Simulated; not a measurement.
# The cost of calculations on Cr3S4

Cr3S4 has 7 atoms, and is taken here with a charge of −1 and with spin multiplicity 2. A run at the RPA@PBE/def2-SVPD level (210 basis functions) finished in 24 s, on 4 threads of an Arm Neoverse V1, building on an earlier run. Every run below took under five minutes.

Neighbour distances: Cr–Cr 2.21 to 2.54 Å, Cr–S 2.03 to 2.32 Å. Single points, computed with an electronic-structure code. Settings: unrestricted. Hardware for each run: 4 threads of an Arm Neoverse V1.

| Method | Basis | Energy (hartree) | Correlation energy (hartree) | Wall time | Notes |
| --- | --- | --- | --- | --- | --- |
| PBE-D4 | def2-SVP (165 functions) | −4724.29251 | – | 2.0 min | started from an earlier run |
| r²SCAN-D4 | def2-SVP (165 functions) | −4725.46028 | – | 30 s | no search from other starts; started from an earlier run |
| HF | STO-3G (90 functions) | −4669.73614 | – | 17 s | no search from other starts |
| PBE0-D4 | def2-SVP (165 functions) | −4724.36915 | – | 23 s | no search from other starts; started from an earlier run |
| MP2 | def2-SVPD (210 functions) | −4720.67022 | −1.33124 | 63 s | 35 frozen orbitals; no search from other starts; started from an earlier run |
| RPA@PBE | def2-SVPD (210 functions) | −4721.49483 | −2.77894 | 24 s | 35 frozen orbitals; no search from other starts; started from an earlier run |

No ratio to PBE-D4/def2-SVP is drawn for the higher levels, since the runs differ in settings. The highest filled level lies above zero in at least one run, where the extra charge is then held only by the finite basis. ⟨S²⟩ of the unrestricted determinant reaches 7.29, against 0.75 for a pure spin state.

The RPA@PBE/def2-SVPD run was launched with `dft run in.yaml --threads 4 --pin off --events-out ev --progress --plain --max-ram 4787MiB`.

Times are wall-clock times, each measured once on a shared host, where other jobs can slow it. The program was a development build of December 2026, and later builds may differ in speed. Unless noted, its times include a search for a lower state from other starts. The results hold for the settings shown, and need not be converged.
